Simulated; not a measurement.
CH6CdOSi: results and run times by method

CH6CdOSi (SMILES [CH3][Cd][O][SiH3]) has 10 atoms, and is taken here as neutral and with spin multiplicity 1. A run at the CCSD(T)/def2-TZVPP level (244 basis functions) finished in 3.4 min, on 4 threads of an AMD EPYC 7B13 (Zen 3). Every run below took under five minutes.

Neighbour distances include: Cd–O 1.97 Å, Cd–C 2.08 Å, Si–O 1.62 Å, Si–H 1.49 to 1.50 Å. Single points, computed with an electronic-structure code. Settings: core potential. Each one ran with 4 threads of an AMD EPYC 7B13 (Zen 3).

Method     Basis                       Energy (hartree)  Correlation energy (hartree)  HOMO–LUMO gap (eV)  Dipole (D)  Wall time  Notes
LDA        def2-TZVPP (244 functions)  −571.89575        –                             4.59                –           1.3 s
BLYP-D4    def2-TZVPP (244 functions)  −574.22940        –                             4.62                –           1.8 s
B97M-V     def2-TZVPP (244 functions)  −574.19600        –                             5.10                –           7.0 s
r²SCAN-D4  def2-TZVPP (244 functions)  −574.26753        –                             5.29                3.36        3.7 s      also forces
HSE06-D4   def2-TZVPP (244 functions)  −574.02293        –                             6.16                –           2.9 s
PBE0-D4    def2-TZVPP (244 functions)  −574.03724        –                             6.93                –           2.5 s
ωB97X-V    def2-TZVPP (244 functions)  −574.18618        –                             11.26               –           6.0 s
B2PLYP     def2-TZVPP (244 functions)  −574.00880        –                             –                   –           4.5 s      7 frozen orbitals
MP2        def2-QZVPP (452 functions)  −573.53647        −1.39563                      –                   –           16 s       7 frozen orbitals
RPA@PBE    def2-TZVPP (244 functions)  −573.94293        −1.88468                      –                   –           4.5 s      7 frozen orbitals
CCSD(T)    def2-TZVPP (244 functions)  −573.43366        −1.31167                      –                   –           3.4 min    7 frozen orbitals

With matching settings and hardware, B2PLYP/def2-TZVPP took about 3.6 times as long as LDA/def2-TZVPP, RPA@PBE/def2-TZVPP about 3.5 times and CCSD(T)/def2-TZVPP about 160 times. No ratio to LDA/def2-TZVPP is drawn for r²SCAN-D4/def2-TZVPP or MP2/def2-QZVPP, since the runs differ in settings.

The CCSD(T)/def2-TZVPP run was launched with:
    dft run in.yaml --threads 4 --pin off --events-out ev --progress --plain --max-ram 10444MiB

Times are wall-clock times, each measured once on a host shared with other jobs, which makes it rough. The times of the program are those of a development build of December 2026. Unless noted, its times include a search for a lower state from other starts. Results belong to these settings; their convergence is not shown here.
